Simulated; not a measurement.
The cost of calculations on AlSiH6S

AlSiH6S (SMILES [SiH3][AlH][SH2+]) has 9 atoms, and is taken here with a charge of +1 and with spin multiplicity 1. A run at the CCSD(T)/def2-TZVPP level (210 basis functions) needed 53 s, on 2 threads of an Arm Neoverse V1.

Neighbour distances include: Al–S 2.45 Å, Al–Si 2.44 Å, S–H 1.35 Å, Si–H 1.48 Å. Single points, computed with an electronic-structure code. Settings: def2-TZVPP (210 functions). Each one ran with 2 threads of an Arm Neoverse V1.

Method     Energy (hartree)  Correlation energy (hartree)  HOMO–LUMO gap (eV)  Wall time  Notes
PBE-D4     −933.01942        –                             –                   2.5 s
r²SCAN-D4  −933.39892        –                             –                   6.0 s
B3LYP-D4   −933.56258        –                             –                   3.5 s
PBE0-D4    −933.10840        –                             5.74                4.2 s
ωB97M-V    −933.40156        –                             –                   12 s
CCSD(T)    −932.12258        −0.45537                      –                   53 s       15 frozen orbitals

On like hardware and at like settings, r²SCAN-D4 took about 2.4 times as long as PBE-D4, ωB97M-V about 4.8 times and CCSD(T) about 21 times.

The CCSD(T) run was launched with:
    dft run in.yaml --threads 2 --pin off --events-out ev --progress --plain --max-ram 4352MiB

Each time is the wall time of a single run on a host shared with other jobs, which makes it rough. The times of the program are those of a development build of December 2026. Unless noted, its times include a search for a lower state from other starts. The results hold for the settings shown, and need not be converged.
